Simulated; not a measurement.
# C2H9InN2OSi: results and run times by method

C2H9InN2OSi has 16 atoms, and is taken here as neutral and with spin multiplicity 1. A run at the CCSD(T)/def2-TZVPP level (373 basis functions) finished in 30 s, on one NVIDIA H100 GPU and 2 threads of an AMD EPYC 7R13 (Zen 3). Every run below took under a minute.

Neighbour distances include: In–O 2.04 Å, In–N 2.14 to 2.39 Å, In–C 2.55 to 2.72 Å, Si–C 1.89 Å. Single points, computed with an electronic-structure code. Settings: core potential. Each one ran with one NVIDIA H100 GPU and 2 threads of an AMD EPYC 7R13 (Zen 3).

| Method | Basis | Energy (hartree) | Correlation energy (hartree) | HOMO–LUMO gap (eV) | Dipole (D) | Wall time | Notes |
| --- | --- | --- | --- | --- | --- | --- | --- |
| BLYP-D4 | def2-TZVPP (373 functions) | −745.95957 | – | 3.39 | – | 6.5 s |  |
| revPBE-D4 | def2-TZVPP (373 functions) | −746.02009 | – | 3.47 | – | 6.0 s |  |
| B97M-V | def2-TZVPP (373 functions) | −745.95910 | – | 3.81 | – | 7.5 s |  |
| r²SCAN-D4 | def2-TZVPP (373 functions) | −745.97395 | – | 3.95 | 3.50 | 6.5 s | also forces |
| HSE06-D4 | def2-TZVPP (373 functions) | −745.63273 | – | 4.68 | – | 5.0 s |  |
| PBE0-D4 | def2-TZVPP (373 functions) | −745.65531 | – | 5.42 | – | 5.0 s |  |
| r²SCANh-D4 | def2-TZVPP (373 functions) | −745.94268 | – | 4.69 | – | 5.5 s |  |
| B2PLYP | def2-TZVPP (373 functions) | −745.52287 | – | – | – | 9.5 s | 14 frozen orbitals |
| MP2 | def2-QZVPP (707 functions) | −744.66413 | −1.69545 | – | – | 8.0 s | 14 frozen orbitals |
| RPA@PBE | def2-TZVPP (373 functions) | −745.09211 | −2.25236 | – | – | 7.5 s | 14 frozen orbitals |
| CCSD(T) | def2-TZVPP (373 functions) | −744.46715 | −1.52145 | – | – | 30 s | 14 frozen orbitals |

No ratio to BLYP-D4/def2-TZVPP is drawn for the higher levels, because of different settings or a GPU on a shared host.

The CCSD(T)/def2-TZVPP run was launched with `dft run in.yaml --threads 2 --pin off --events-out ev --progress --plain --max-ram 20480MiB --backend cuda --devices 0, --max-vram 18GiB`.

Times are wall-clock times, each measured once on a shared host, where other jobs can slow it. Other jobs may have used the GPU too. The program was a development build of December 2026, and later builds may differ in speed. Unless noted, its times include a search for a lower state from other starts. Results belong to these settings; their convergence is not shown here.
